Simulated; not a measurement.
# BSiNH5F at 2 levels of theory: results, times and hardware

BSiNH5F (SMILES FBN[SiH3]) has 9 atoms, and is taken here as neutral and with spin multiplicity 3, which need not be its ground state. A run at the r²SCAN0/aug-pcseg-2 level (303 basis functions) finished in 2.9 min, on 2 threads of an Intel Xeon 6975P-C (Granite Rapids).

Neighbour distances include: Si–N 1.75 Å, B–F 1.34 Å, B–N 1.40 Å, Si–H 1.48 Å. Single points with forces, run with an electronic-structure code. Each run used 2 threads of an Intel Xeon 6975P-C (Granite Rapids).
- revPBE0 (STO-3G, 29 functions; unrestricted): 1.2 s; energy −465.84895 hartree, dipole 4.57 D
- r²SCAN0 (aug-pcseg-2, 303 functions; restricted open-shell): 2.9 min; energy −471.76266 hartree, dipole 5.58 D

No cost ratio is given, since the runs differ in settings.

The r²SCAN0/aug-pcseg-2 run was launched with `dft run in.yaml --threads 2 --pin off --events-out ev --progress --plain --max-ram 4352MiB`.

Each time is the wall time of a single run on a host shared with other jobs, which makes it rough. The program was a development build of December 2026, and later builds may differ in speed. Unless noted, its times include a search for a lower state from other starts. The results hold for the settings shown, and need not be converged.
